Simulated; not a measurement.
C2H2BCl: results and run times by method

C2H2BCl has 6 atoms, and is taken here with a charge of +1 and with spin multiplicity 2. A run at the CCSD(T)/def2-TZVPP level (163 basis functions) finished in 30 s, on 2 threads of an Arm Neoverse V1. Every run below took under five minutes.

Neighbour distances: B–Cl 1.73 Å, C–C 1.35 Å, B–C 1.46 Å, C–H 1.08 Å. Single points, computed with an electronic-structure code. Settings: unrestricted. Hardware for each run: 2 threads of an Arm Neoverse V1.

Method     Basis                       Energy (hartree)  Correlation energy (hartree)  Wall time  Notes
PBE-D4     def2-TZVPP (163 functions)  −561.80594        –                             12 s
r²SCAN-D4  def2-TZVPP (163 functions)  −562.03569        –                             12 s
B3LYP-D4   def2-TZVPP (163 functions)  −562.14990        –                             4.2 s
PBE0-D4    def2-TZVPP (163 functions)  −561.84518        –                             4.1 s
ωB97M-V    def2-TZVPP (163 functions)  −562.05577        –                             17 s
B2PLYP     def2-TZVPP (163 functions)  −561.89809        –                             9.0 s      8 frozen orbitals
MP2        def2-QZVPP (301 functions)  −561.38057        −0.60495                      63 s       8 frozen orbitals
CCSD(T)    def2-TZVPP (163 functions)  −561.38445        −0.62562                      30 s       8 frozen orbitals

No ratio to PBE-D4/def2-TZVPP is drawn for the higher levels, because of different settings or searches for a lower state.

The CCSD(T)/def2-TZVPP run was launched with:
    dft run in.yaml --threads 2 --pin off --events-out ev --progress --plain --max-ram 4352MiB

Times are wall-clock times, each measured once on a host shared with other jobs, which makes it rough. The program was a development build of December 2026, and later builds may differ in speed. Unless noted, its times include a search for a lower state from other starts. The results hold for the settings shown, and need not be converged.
